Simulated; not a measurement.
How long does PBE0 take for SnHOBr3?

SnHOBr3 has 6 atoms, and is taken here with a charge of −1 and with spin multiplicity 2. A run at the PBE0/def2-SVPD level (186 basis functions) took 14 s, on 2 threads of an Intel Xeon Platinum 8259CL (Cascade Lake).

Neighbour distances: Sn–Br 2.45 to 2.47 Å, Sn–O 1.96 Å, O–H 0.97 Å. Single point, computed with an electronic-structure code. Settings: def2-SVPD (186 functions); unrestricted; no search from other starts; core potential. PBE0 took 14 s on 2 threads of an Intel Xeon Platinum 8259CL (Cascade Lake). Result: energy −8010.86803 hartree.

Another geometry was used too. Neighbour distances: Sn–Br 2.30 to 2.56 Å, Sn–O 1.96 Å, O–H 1.04 Å. The geometry need not be a minimum. Single point with forces, computed with an electronic-structure code. Settings: def2-SVPD (186 functions); unrestricted; core potential. CAM-B3LYP-D3(BJ)-ATM took 40 s on 4 threads of an Arm Neoverse V1. Result: energy −8012.15131 hartree.

The PBE0 run was launched with:
    dft run input.yaml --threads 2 --pin off --max-ram 6090MiB --events-out events.jsonl --progress --plain --runs-dir runs

Each time is the wall time of a single run on a host shared with other jobs, which makes it rough. The times of the program are those of a development build of December 2026. Unless noted, its times include a search for a lower state from other starts. Results belong to these settings; their convergence is not shown here.
